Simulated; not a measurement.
# Zn10H30Se10 at 4 levels of theory: results, times and hardware

Zn10H30Se10 has 50 atoms, and is taken here as neutral and with spin multiplicity 1. A run at the MP2/def2-SVP level (780 basis functions) finished in 13 s, on one NVIDIA H100 GPU and 11 threads of an AMD EPYC 7R13 (Zen 3), building on an earlier run. Every run below took under a minute.

Neighbour distances: Zn–Se 2.44 to 2.90 Å, Zn–Zn 2.97 to 3.02 Å, Se–H 1.48 to 1.53 Å, Zn–H 1.56 to 1.79 Å. Single points, run with an electronic-structure code. Settings: no search from other starts; started from an earlier run. Each run used one NVIDIA H100 GPU and 11 threads of an AMD EPYC 7R13 (Zen 3).

| Method | Basis | Energy (hartree) | Correlation energy (hartree) | HOMO–LUMO gap (eV) | Dipole (D) | Wall time | Notes |
| --- | --- | --- | --- | --- | --- | --- | --- |
| PBE-D4 | def2-SVP (780 functions) | −41815.78955 | – | 2.98 | – | 3.9 s | density fitting |
| r²SCAN-D4 | def2-TZVP (1140 functions) | −41827.42994 | – | 3.45 | 7.81 | 8.5 s | density fitting; also forces |
| PBE0-D4 | def2-SVP (780 functions) | −41816.86794 | – | 4.80 | – | 7.0 s | density fitting |
| MP2 | def2-SVP (780 functions) | −41794.21889 | −5.76845 | – | – | 13 s | 180 frozen orbitals |

No ratio to PBE-D4/def2-SVP is drawn for r²SCAN-D4/def2-TZVP, PBE0-D4/def2-SVP or MP2/def2-SVP, because of different settings or a start from an earlier run.

The MP2/def2-SVP run was launched with `dft run in.yaml --threads 11 --pin off --events-out ev --progress --plain --max-ram 110592MiB --backend cuda --devices 0, --max-vram 75GiB`.

Times are wall-clock times, each measured once on a host shared with other jobs, which makes it rough. The times of the program are those of a development build of December 2026. Results belong to these settings; their convergence is not shown here.
